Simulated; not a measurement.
GeAsH: results and run times by method

GeAsH has 3 atoms, and is taken here with a charge of +1 and with spin multiplicity 4, which need not be its ground state. A run at the CCSDTQ/cc-pVDZ level (59 basis functions) needed 37 s, on one NVIDIA H100 GPU and 2 threads of an AMD EPYC 7R13 (Zen 3). Every run below took under a minute.

Neighbour distances: Ge–As 2.43 Å, Ge–H 1.60 Å. Single points, run with an electronic-structure code. Settings: unrestricted.

Method    Basis                    Energy (hartree)  Correlation energy (hartree)  Wall time  Hardware                                            Notes
PBE       cc-pVDZ (59 functions)   −4312.39307       –                             3.8 s      1 thread, AMD EPYC 7R13 (Zen 3)
revPBE    cc-pVDZ (59 functions)   −4312.71408       –                             3.9 s      1 thread, AMD EPYC 7R13 (Zen 3)
r²SCAN    cc-pVDZ (59 functions)   −4313.01550       –                             7.5 s      1 thread, AMD EPYC 7R13 (Zen 3)
HF        cc-pVDZ (59 functions)   −4309.77806       –                             3.2 s      1 thread, AMD EPYC 7R13 (Zen 3)
B3LYP     cc-pVDZ (59 functions)   −4313.13056       –                             2.6 s      1 thread, AMD EPYC 7R13 (Zen 3)
PBE0      cc-pVDZ (59 functions)   −4312.50859       –                             2.6 s      1 thread, AMD EPYC 7R13 (Zen 3)
ωB97M-V   cc-pVDZ (59 functions)   −4312.80273       –                             11 s       1 thread, AMD EPYC 7R13 (Zen 3)
B2PLYP    cc-pVDZ (59 functions)   −4312.20794       –                             2.9 s      1 thread, AMD EPYC 7R13 (Zen 3)                     28 frozen orbitals
RPA@PBE   cc-pVDZ (59 functions)   −4310.00475       −0.26410                      5.0 s      1 thread, AMD EPYC 7R13 (Zen 3)                     28 frozen orbitals
CCSD(T)   cc-pVDZ (59 functions)   −4309.93711       −0.15906                      7.5 s      1 thread, AMD EPYC 7R13 (Zen 3)                     28 frozen orbitals
CCSD(T)   cc-pVTZ (100 functions)  −4310.11442       −0.19184                      29 s       1 thread, AMD EPYC 7R13 (Zen 3)                     28 frozen orbitals; also forces
CCSDT(Q)  cc-pVDZ (59 functions)   −4309.93871       −0.16065                      18 s       1 thread, AMD EPYC 7R13 (Zen 3)                     28 frozen orbitals
CCSDTQ    cc-pVDZ (59 functions)   −4309.93873       −0.16067                      37 s       1 × NVIDIA H100 + 2 threads, AMD EPYC 7R13 (Zen 3)  28 frozen orbitals

No ratio to PBE/cc-pVDZ is drawn for the higher levels, because of different hardware or settings or searches for a lower state. CCSDTQ/cc-pVDZ lies 1.62 millihartree below CCSD(T)/cc-pVDZ.

The CCSDTQ/cc-pVDZ run was launched with:
    dft run in.yaml --threads 2 --pin off --events-out ev --progress --plain --max-ram 24576MiB --backend cuda --devices 0, --max-vram 18GiB

Times are wall-clock times, each measured once on a host shared with other jobs, which makes it rough. Other jobs may have used the GPU too. The program was a development build of December 2026, and later builds may differ in speed. Unless noted, its times include a search for a lower state from other starts. The results hold for the settings shown, and need not be converged.
